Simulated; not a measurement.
# How long does PBE0 take for SnSiH3F3?

SnSiH3F3 has 8 atoms, and is taken here with a charge of −1 and with spin multiplicity 2. A run at the PBE0/def2-TZVPD level (246 basis functions) needed 17 s, on 2 threads of an Intel Xeon Platinum 8375C (Ice Lake).

Neighbour distances: Sn–Si 2.55 Å, Si–F 1.58 Å, Sn–H 1.70 Å. Single point, run with an electronic-structure code. Settings: def2-TZVP (198 functions); unrestricted; core potential. r²SCAN0 took 1.9 min on 4 threads of an Arm Neoverse V2. Result: energy −805.28136 hartree.

Another geometry was used too. Neighbour distances: Sn–Si 2.55 Å, Si–F 1.61 Å, Sn–H 1.71 Å. Single point, run with an electronic-structure code. Settings: def2-TZVPD (246 functions); unrestricted; no search from other starts; core potential. PBE0 took 17 s on 2 threads of an Intel Xeon Platinum 8375C (Ice Lake). Result: energy −805.04297 hartree.

The PBE0/def2-TZVPD run was launched with `dft run input.yaml --threads 2 --pin off --max-ram 4350MiB --events-out events.jsonl --progress --plain --runs-dir runs`.

Each time is the wall time of a single run on a host shared with other jobs, which makes it rough. The times of the program are those of a development build of December 2026. Unless noted, its times include a search for a lower state from other starts. The results hold for the settings shown, and need not be converged.
